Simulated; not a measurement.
# The cost of calculations on C2H6BNa

C2H6BNa has 10 atoms, and is taken here as neutral and with spin multiplicity 1. A geometry optimisation at the r²SCAN-D4/def2-SVP level (87 basis functions) needed 65 s, on 2 threads of an Arm Neoverse V2. Every run below took under five minutes.

Neighbour distances at the start: Na–B 2.32 Å, B–C 1.60 Å, C–H 1.09 Å. Geometry optimisations, computed with an electronic-structure code. Settings: def2-SVP (87 functions).
- revPBE: 36 s on 2 threads of an Arm Neoverse V1; energy −266.70907 hartree, dipole 3.27 D
- r²SCAN-D4: 65 s on 2 threads of an Arm Neoverse V2; energy −266.67547 hartree, dipole 3.84 D

No cost ratio is given, since the runs differ in hardware.

The r²SCAN-D4 run was launched with `dft run input.yaml --threads 2 --pin off --max-ram 3072MiB --backend cpu --events-out ev --progress --plain --runs-dir out`.

Each time is the wall time of a single run on a shared host, where other jobs can slow it. The program was a development build of December 2026, and later builds may differ in speed. Unless noted, its times include a search for a lower state from other starts. Results belong to these settings; their convergence is not shown here.
